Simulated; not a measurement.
# The cost of calculations on C2H4FSi

C2H4FSi has 8 atoms, and is taken here with a charge of +1 and with spin multiplicity 1. A run at the CCSD(T)/def2-TZVPP level (191 basis functions) finished in 61 s, on 2 threads of an Intel Xeon Platinum 8259CL (Cascade Lake). Every run below took under five minutes.

Neighbour distances include: Si–C 1.89 Å, C–F 1.29 Å, C–C 1.45 Å, Si–H 1.54 Å. Single points, computed with an electronic-structure code. Settings: def2-TZVPP (191 functions). Each run used 2 threads of an Intel Xeon Platinum 8259CL (Cascade Lake).

| Method | Energy (hartree) | Correlation energy (hartree) | HOMO–LUMO gap (eV) | Wall time | Notes |
| --- | --- | --- | --- | --- | --- |
| PBE-D4 | −467.30655 | – | – | 2.8 s |  |
| r²SCAN-D4 | −467.52898 | – | – | 5.5 s |  |
| B3LYP-D4 | −467.67970 | – | – | 4.6 s |  |
| PBE0-D4 | −467.33450 | – | 4.81 | 3.9 s |  |
| ωB97M-V | −467.56515 | – | – | 10 s |  |
| CCSD(T) | −466.87087 | −0.71826 | – | 61 s | 8 frozen orbitals |

With matching settings and hardware, r²SCAN-D4 took about 2.0 times as long as PBE-D4, ωB97M-V about 3.6 times and CCSD(T) about 22 times.

The CCSD(T) run was launched with `dft run in.yaml --threads 2 --pin off --events-out ev --progress --plain --max-ram 4352MiB`.

Times are wall-clock times, each measured once on a host shared with other jobs, which makes it rough. The times of the program are those of a development build of December 2026. Unless noted, its times include a search for a lower state from other starts. The results hold for the settings shown, and need not be converged.
